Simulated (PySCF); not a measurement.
# How long does PBE0 take for C6H11FNO?

C6H11FNO (SMILES CC(C)NC([O-])=CCF) has 20 atoms, and is taken here with a charge of −1 and with spin multiplicity 1. An NMR calculation at the PBE0/pcSseg-1 level (208 basis functions) finished in 25 s in PySCF, on 1 thread of an Arm Neoverse V2. Every run below took under a minute.

Neighbour distances include: C–F 1.48 Å, C–O 1.25 Å, C–N 1.43 to 1.44 Å, C–C 1.41 to 1.53 Å. NMR calculation, run with PySCF 2.14.0 (with in-house routines). Settings: pcSseg-1 (208 functions); density fitting. PBE0 took 25 s on 1 thread of an Arm Neoverse V2. Result: mean C shielding 116.0 ppm, mean H shielding 29.14 ppm, HOMO–LUMO gap 4.78 eV.

The geometry is the same as above. Single point, computed with PySCF 2.14.0 (with in-house routines). Settings: ma-def2-SVP (217 functions); density fitting; continuum solvent, dichloromethane. ωB97X-D3(BJ) took 16 s on 1 thread of an Arm Neoverse V2. Result: energy −465.04467 hartree, HOMO–LUMO gap 8.77 eV.

Times are wall-clock times, each measured once on a shared host, where other jobs can slow it. The results hold for the settings shown, and need not be converged.
